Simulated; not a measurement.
Timings for C2H5FSSi: LDA, CCSD(T) and more

C2H5FSSi (SMILES F[SiH2]CC=S) has 10 atoms, and is taken here as neutral and with spin multiplicity 1. A run at the CCSD(T)/def2-TZVPP level (247 basis functions) needed 2.6 min, on 4 threads of an Intel Xeon Platinum 8175M (Skylake).

Neighbour distances include: Si–F 1.60 Å, C–S 1.61 Å, Si–C 1.88 Å, C–C 1.47 Å. Single points, computed with an electronic-structure code. Each one ran with 4 threads of an Intel Xeon Platinum 8175M (Skylake).

Method      Basis                       Energy (hartree)  Correlation energy (hartree)  HOMO–LUMO gap (eV)  Dipole (D)  Wall time  Notes
LDA         def2-TZVPP (247 functions)  −862.97768        –                             2.08                –           2.1 s
BLYP-D4     def2-TZVPP (247 functions)  −866.85653        –                             2.17                –           3.2 s
B97M-V      def2-TZVPP (247 functions)  −866.68053        –                             2.64                –           12 s
r²SCAN-D4   def2-TZVPP (247 functions)  −866.74833        –                             2.50                2.48        7.5 s      also forces
HSE06-D4    def2-TZVPP (247 functions)  −866.41712        –                             3.52                –           6.5 s
PBE0-D4     def2-TZVPP (247 functions)  −866.44022        –                             4.30                –           4.5 s
r²SCANh-D4  def2-TZVPP (247 functions)  −866.73577        –                             3.30                –           8.5 s
PBE-QIDH    def2-TZVPP (247 functions)  −866.24089        –                             –                   –           12 s       13 frozen orbitals
MP2         def2-QZVPP (461 functions)  −865.66577        −0.94178                      –                   –           44 s       13 frozen orbitals
RPA@PBE     def2-TZVPP (247 functions)  −866.06585        −1.43448                      –                   –           7.5 s      13 frozen orbitals
CCSD(T)     def2-TZVPP (247 functions)  −865.64891        −0.95384                      –                   –           2.6 min    13 frozen orbitals

With matching settings and hardware, PBE-QIDH/def2-TZVPP took about 5.8 times as long as LDA/def2-TZVPP, RPA@PBE/def2-TZVPP about 3.6 times and CCSD(T)/def2-TZVPP about 75 times. No ratio to LDA/def2-TZVPP is drawn for r²SCAN-D4/def2-TZVPP or MP2/def2-QZVPP, since the runs differ in settings.

The CCSD(T)/def2-TZVPP run was launched with:
    dft run in.yaml --threads 4 --pin off --events-out ev --progress --plain --max-ram 10444MiB

Times are wall-clock times, each measured once on a host shared with other jobs, which makes it rough. The times of the program are those of a development build of December 2026. Unless noted, its times include a search for a lower state from other starts. The results hold for the settings shown, and need not be converged.
